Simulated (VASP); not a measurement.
# How long does HSE06 take for MoSi32?

The system is a supercell of composition MoSi32. A run at the HSE06 level (33 atoms, 1×1×1 shifted k mesh) needed 3.8 min in VASP, with 1 MPI rank on an Intel Xeon (Emerald Rapids). Every run below took under ten minutes.

Cell: 33 atoms, edges of 9.474 Å, angles of 109.5°, 19.84 Å³ per atom. Single points with forces and stress, computed with VASP 6.6.1. Settings: no spin polarisation.
- PBE (plane waves to 400 eV with PAW (Mo_sv, Si); 1×1×1 mesh): 61 s with 1 MPI rank on an AMD EPYC (Zen 5); pressure 0.4 GPa, largest force 0.380 eV/Å
- r²SCAN (plane waves to 440 eV with PAW (Mo_sv, Si); 1×1×1 shifted mesh; symmetry off): 5.6 min with 1 MPI rank on an Intel Xeon (Emerald Rapids); gap 0.81 eV, pressure −0.8 GPa, largest force 0.162 eV/Å
- HSE06 (plane waves to 400 eV with PAW (Mo_sv, Si); 1×1×1 shifted mesh; PRECFOCK = Fast; symmetry off): 3.8 min with 1 MPI rank on an Intel Xeon (Emerald Rapids); gap 1.33 eV, pressure −1.6 GPa, largest force 0.233 eV/Å

No ratio to PBE is drawn for r²SCAN or HSE06, since the runs differ in hardware and settings. The times of r²SCAN and HSE06 include a first step with PBE, which took 98 s and 64 s.

Each step of the HSE06 run was launched with `mpirun -np 1 vasp_std > vasp.out`.

Each time is the wall time of a single run on a host shared with other jobs, which makes it rough. Gaps lie between the cell's highest filled and lowest empty level on the k mesh. The 1×1×1 mesh is coarse, and a denser one would cost more. The results hold for the settings shown, and need not be converged.
